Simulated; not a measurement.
C8H8AsNbO3 at 6 levels of theory: results, times and hardware

C8H8AsNbO3 has 21 atoms, and is taken here as neutral and with spin multiplicity 1. A run at the MP2/def2-SVP level (257 basis functions) finished in 10 s, on 4 threads of an Arm Neoverse V2, building on an earlier run. Every run below took under a minute.

Neighbour distances include: Nb–As 2.63 Å, Nb–C 2.05 to 2.47 Å, C–O 1.17 Å, C–C 1.43 to 1.44 Å. Single points, run with an electronic-structure code. Settings: no search from other starts; core potential; started from an earlier run. Each one ran with 4 threads of an Arm Neoverse V2.

Method      Basis                      Energy (hartree)  Correlation energy (hartree)  HOMO–LUMO gap (eV)  Dipole (D)  Wall time  Notes
PBE-D4      def2-TZVP (477 functions)  −2827.59980       –                             2.38                –           11 s
r²SCAN-D4   def2-TZVP (477 functions)  −2828.24838       –                             2.63                4.99        25 s       also forces
HF          def2-TZVP (477 functions)  −2822.98692       –                             9.21                –           23 s
PBE0-D4     def2-TZVP (477 functions)  −2827.61925       –                             4.04                –           27 s
r²SCAN0-D4  def2-TZVP (477 functions)  −2828.09239       –                             4.22                –           37 s
MP2         def2-SVP (257 functions)   −2824.33295       −2.26368                      –                   –           10 s       20 frozen orbitals

No ratio to PBE-D4/def2-TZVP is drawn for the higher levels, because of different settings or a start from an earlier run.

The MP2/def2-SVP run was launched with:
    dft run in.yaml --threads 4 --pin off --events-out ev --progress --plain --max-ram 6963MiB

Times are wall-clock times, each measured once on a shared host, where other jobs can slow it. The program was a development build of December 2026, and later builds may differ in speed. The results hold for the settings shown, and need not be converged.
